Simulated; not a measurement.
Rb4Br3: results and run times by method

Rb4Br3 has 7 atoms, and is taken here with a charge of +1 and with spin multiplicity 1. A run at the RPA@PBE/def2-TZVP level (276 basis functions) took 15 s, on 4 threads of an Arm Neoverse V2, building on an earlier run. Every run below took under a minute.

Neighbour distances: Rb–Br 3.09 to 3.26 Å. Single points, run with an electronic-structure code. Settings: def2-TZVP (276 functions); no search from other starts; core potential; started from an earlier run. Each run used 4 threads of an Arm Neoverse V2.

Method     Energy (hartree)  Correlation energy (hartree)  HOMO–LUMO gap (eV)  Wall time  Notes
PBE-D4     −7817.90445       –                             3.18                7.0 s      also forces
r²SCAN-D4  −7819.10113       –                             4.27                11 s
HF         −7812.73760       –                             8.94                4.6 s
LC-ωPBE    −7818.13411       –                             8.76                7.5 s
PBE0-D4    −7818.18417       –                             4.92                11 s
MP2        −7813.84978       −1.11218                      –                   8.5 s      27 frozen orbitals
RPA@PBE    −7814.35818       −1.67013                      –                   15 s       27 frozen orbitals

No ratio to PBE-D4 is drawn for the higher levels, since the runs differ in settings.

The RPA@PBE run was launched with:
    dft run in.yaml --threads 4 --pin off --events-out ev --progress --plain --max-ram 4787MiB

Times are wall-clock times, each measured once on a host shared with other jobs, which makes it rough. The times of the program are those of a development build of December 2026. The results hold for the settings shown, and need not be converged.
